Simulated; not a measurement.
The cost of calculations on C2H6BBe

C2H6BBe has 10 atoms, and is taken here as neutral and with spin multiplicity 2. A run at the r²SCAN-D4/def2-SVP level (81 basis functions) took 4.5 s, on 1 thread of an Arm Neoverse V1. Every run below took under ten seconds.

Neighbour distances include: C–C 1.31 Å, B–C 1.55 Å, Be–C 1.85 Å, C–H 1.07 to 1.08 Å. Single points, computed with an electronic-structure code. Settings: unrestricted. Each one ran with 1 thread of an Arm Neoverse V1.

Method     Basis                    Energy (hartree)  Wall time  Notes
r²SCAN-D4  def2-SVP (81 functions)  −119.07513        4.5 s      no search from other starts
HF         STO-3G (26 functions)    −116.94889        0.22 s

No cost ratio is given, since the runs differ in settings. ⟨S²⟩ of the unrestricted determinant reaches 1.10, against 0.75 for a pure spin state.

The r²SCAN-D4/def2-SVP run was launched with:
    dft run input.yaml --threads 1 --pin off --max-ram 2610MiB --events-out events.jsonl --progress --plain --runs-dir runs

Each time is the wall time of a single run on a shared host, where other jobs can slow it. The times of the program are those of a development build of December 2026. Unless noted, its times include a search for a lower state from other starts. Results belong to these settings; their convergence is not shown here.
